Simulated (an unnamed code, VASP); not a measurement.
# The cost of calculations on Hf8

The system is a supercell of composition Hf8. A relaxation of the atoms and part of the cell at the r²SCAN+rVV10 level (8 atoms, 21×21×5 k mesh) finished in 3.8 min in the unnamed code, on 4 threads of an Intel Xeon 6975P-C (Granite Rapids).

Starting cell: 8 atoms, edges of 3.186, 3.186 and 20.099 Å, angles of 90°, 90° and 120°, 22.08 Å³ per atom. Relaxation of the atoms and part of the cell, computed with the unnamed code. Further output: fields on a grid. Settings: plane waves to 500 eV with PAW (an earlier set); a 21×21×5 k mesh; no spin polarisation. r²SCAN+rVV10 took 3.8 min on 4 threads of an Intel Xeon 6975P-C (Granite Rapids). Result: relaxed volume 22.10 Å³/atom, no gap.

Another structure of this composition: 8 atoms, edges of 3.124, 3.124 and 19.712 Å, angles of 90°, 90° and 120°, 20.83 Å³ per atom. Single point with forces and stress, computed with VASP 6.6.1. Settings: plane waves to 400 eV with PAW (Hf_pv); an 18×18×4 k mesh; no spin polarisation; LDA. Result: no gap, pressure 0.0 GPa.

The r²SCAN+rVV10 run was launched with `dft run input.yaml --threads 4 --pin off --max-ram 10240MiB --backend cpu --events-out ev --progress --plain --runs-dir out`.

Each time is the wall time of a single run on a shared host, where other jobs can slow it. The unnamed code was a development build of December 2026, and later builds may differ in speed. Results belong to these settings; their convergence is not shown here.
